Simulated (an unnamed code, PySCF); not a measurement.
# The cost of calculations on C2HClN2S

C2HClN2S (SMILES Clc1csnn1) has 7 atoms, and is taken here as neutral and with spin multiplicity 1.

Neighbour distances include: C–Cl 1.70 Å, N–S 1.66 Å, C–S 1.70 Å, N–N 1.25 Å. Single points, run with the unnamed code. Each one ran with 2 threads of an Intel Xeon Platinum 8488C (Sapphire Rapids).
- r²SCAN-D4 (def2-SVP, 97 functions; no search from other starts): 1.1 s; energy −1044.09134 hartree
- HF (STO-3G, 39 functions): 0.16 s; energy −1030.56098 hartree

No ratio is drawn from the two times, since the runs differ in settings.

Another geometry was used too. Neighbour distances include: C–Cl 1.67 Å, N–S 1.64 Å, C–S 1.69 Å, N–N 1.27 Å. TDDFT calculation with polarisability, computed with PySCF 2.14.0 (with in-house routines). Settings: def2-SVPD (142 functions); density fitting; B3LYP (5 singlets and 2 triplets). Result: lowest singlet excitation 3.97 eV, HOMO–LUMO gap 5.32 eV.

The r²SCAN-D4/def2-SVP run was launched with `dft run input.yaml --threads 2 --pin off --max-ram 4350MiB --events-out events.jsonl --progress --plain --runs-dir runs`.

Each time is the wall time of a single run on a host shared with other jobs, which makes it rough. The unnamed code was a development build of December 2026, and later builds may differ in speed. Unless noted, its times include a search for a lower state from other starts. The results hold for the settings shown, and need not be converged.
